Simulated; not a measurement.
LiAs at 15 levels of theory: results, times and hardware

LiAs has 2 atoms, and is taken here as neutral and with spin multiplicity 3, which need not be its ground state. A run at the full CI/cc-pVDZ level (41 basis functions) took 19 s, on 1 thread of an Arm Neoverse V1. Every run below took under a minute.

Neighbour distances: Li–As 2.40 Å. Single points, run with an electronic-structure code. Settings: cc-pVDZ (41 functions). Each one ran with 1 thread of an Arm Neoverse V1.

Method          Energy (hartree)  Correlation energy (hartree)  Dipole (D)  Wall time  Notes
BLYP            −2243.37393       –                             –           4.8 s      unrestricted
PBE             −2242.96532       –                             –           3.5 s      unrestricted
r²SCAN          −2243.31286       –                             6.28        8.0 s      unrestricted; also forces
HF              −2241.62076       –                             –           1.0 s      unrestricted
B3LYP           −2243.37720       –                             –           2.0 s      unrestricted
PBE0            −2243.03802       –                             6.17        2.4 s      unrestricted; also forces
ωB97M-V         −2243.19976       –                             6.24        12 s       unrestricted; also forces
PBE-QIDH        −2242.65146       –                             –           2.6 s      15 frozen orbitals; unrestricted
RPA@PBE         −2241.75777       −0.15079                      –           8.0 s      15 frozen orbitals; unrestricted
SC-NEVPT2(6,6)  −2241.69380       –                             –           4.0 s      frozen core; restricted open-shell
CCSD(T)         −2241.71340       −0.09264                      –           6.0 s      15 frozen orbitals; unrestricted; also forces
CCSDT           −2241.73067       −0.10991                      –           32 s       9 frozen orbitals; unrestricted
CCSDT(Q)        −2241.71412       −0.09335                      –           9.5 s      15 frozen orbitals; unrestricted
full CI         −2241.71387       –                             –           19 s       15 frozen orbitals; restricted open-shell

No ratio to PBE is drawn for the higher levels, because of different settings or searches for a lower state. CCSDT(Q) lies 0.72 millihartree below CCSD(T).

Another geometry was used too. Neighbour distances: Li–As 2.70 Å. Single points, run with an electronic-structure code. Settings: aug-cc-pVDZ (59 functions); unrestricted. Each run used 1 thread of an Arm Neoverse V1.

Method  Energy (hartree)  Correlation energy (hartree)  Wall time  Notes
PBE     −2242.96483       –                             5.5 s
MP2     −2241.71891       −0.09796                      3.0 s      9 frozen orbitals

No ratio is drawn from the two times, since the runs differ in settings.

The full CI/cc-pVDZ run was launched with:
    dft run in.yaml --threads 1 --pin off --events-out ev --progress --plain --max-ram 2393MiB

Each time is the wall time of a single run on a host shared with other jobs, which makes it rough. The times of the program are those of a development build of December 2026. Unless noted, its times include a search for a lower state from other starts. The results hold for the settings shown, and need not be converged.
